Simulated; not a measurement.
# C4H3FO2: results and run times by method

C4H3FO2 (SMILES O=C1OCC=C1F) has 10 atoms, and is taken here as neutral and with spin multiplicity 1. A run at the CCSD(T)/def2-SVP level (113 basis functions) finished in 17 s, on 2 threads of an Intel Xeon at 2.7 GHz.

Neighbour distances: C–F 1.32 Å, C–O 1.20 to 1.43 Å, C–C 1.33 to 1.50 Å, C–H 1.09 to 1.10 Å. Single points, run with an electronic-structure code. Hardware for each run: 2 threads of an Intel Xeon at 2.7 GHz.
- MP2 (def2-TZVPP, 259 functions; 7 frozen orbitals): 8.1 s; energy −403.84965 hartree, correlation energy −1.32324 hartree
- CCSD(T) (def2-SVP, 113 functions; 7 frozen orbitals): 17 s; energy −403.16121 hartree, correlation energy −1.11826 hartree

No ratio is drawn from the two times, since the runs differ in settings.

Another geometry was used too. Neighbour distances: C–F 1.33 Å, C–O 1.19 to 1.42 Å, C–C 1.33 to 1.49 Å, C–H 1.07 to 1.10 Å. Single point, run with an electronic-structure code. Settings: def2-SVP (113 functions); no search from other starts. r²SCAN-D4 took 1.5 s on 2 threads of an Intel Xeon at 2.7 GHz. Result: energy −403.99127 hartree.

The CCSD(T)/def2-SVP run was launched with `dft run input.yaml --threads 2 --pin off --max-ram 4350MiB --events-out events.jsonl --progress --plain --runs-dir runs`.

Times are wall-clock times, each measured once on a shared host, where other jobs can slow it. The times of the program are those of a development build of December 2026. Unless noted, its times include a search for a lower state from other starts. The results hold for the settings shown, and need not be converged.
